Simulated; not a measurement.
# Zn24HF48 at 2 levels of theory: results, times and hardware

The system is a supercell of composition Zn24HF48 with a charge of −1 per cell. A run at the HSE06 level (73 atoms, 1×1×1 shifted k mesh) took 62 s, on one NVIDIA H100 GPU and 2 threads of an AMD EPYC 7R13 (Zen 3). Every run below took under five minutes.

Cell: 73 atoms, edges of 9.434, 9.434 and 9.386 Å, angles of 90°, 11.44 Å³ per atom. Single point with forces, populations and analysis of states, computed with an electronic-structure code. Settings: plane waves to 420 eV with PAW; a 1×1×1 shifted k mesh; no spin polarisation; symmetry off. HSE06 took 62 s on one NVIDIA H100 GPU and 2 threads of an AMD EPYC 7R13 (Zen 3). Result: gap 4.69 eV, largest force 0.060 eV/Å.

Starting cell: 73 atoms, edges of 9.434, 9.434 and 9.386 Å, angles of 90°, 11.44 Å³ per atom. Its atoms' positions may differ from those above. Relaxation of the atoms, computed with an electronic-structure code. Further output: populations and fields on a grid. Settings: plane waves to 420 eV with PAW; a 1×1×1 shifted k mesh; no spin polarisation; symmetry off. PBEsol took 2.0 min on one NVIDIA H100 GPU and 2 threads of an AMD EPYC 7R13 (Zen 3). Result: gap 2.81 eV.

The HSE06 run was launched with `dft run in.yaml --threads 2 --pin off --max-ram 30400MiB --runs-dir r --events-out ev --progress --plain --backend cuda --devices 0, --max-vram 18GiB`.

Each time is the wall time of a single run on a host shared with other jobs, which makes it rough. Other jobs may have used the GPU too. The program was a development build of December 2026, and later builds may differ in speed. Gaps lie between the cell's highest filled and lowest empty level on the k mesh. The results hold for the settings shown, and need not be converged.
